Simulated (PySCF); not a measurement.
# How long does PBE0 take for C6H15N?

C6H15N (SMILES CCCC(C)CN) has 22 atoms, and is taken here as neutral and with spin multiplicity 1. An NMR calculation at the PBE0/pcSseg-1 level (194 basis functions) finished in 26 s in PySCF, on 1 thread of an Arm Neoverse V1. Every run below took under a minute.

Neighbour distances: C–N 1.45 Å, C–C 1.52 to 1.54 Å, N–H 1.01 to 1.02 Å, C–H 1.09 to 1.10 Å. NMR calculations, computed with PySCF 2.14.0 (with in-house routines). Settings: density fitting. Hardware for each run: 1 thread of an Arm Neoverse V1.
- HCTH407 (6-31++G**, 216 functions; also field gradients and a triplet excitation): 54 s; mean C shielding 159.5 ppm, mean H shielding 30.54 ppm, HOMO–LUMO gap 4.64 eV
- PW91 (STO-3G, 50 functions; also field gradients): 9.6 s; mean C shielding 200.8 ppm, mean H shielding 32.23 ppm, HOMO–LUMO gap 9.99 eV
- PBE0 (pcSseg-1, 194 functions): 26 s; mean C shielding 152.8 ppm, mean H shielding 30.55 ppm, HOMO–LUMO gap 8.02 eV

No ratio to HCTH407/6-31++G** is drawn for PBE0/pcSseg-1, since the runs differ in settings.

Each time is the wall time of a single run on a shared host, where other jobs can slow it. Results belong to these settings; their convergence is not shown here.
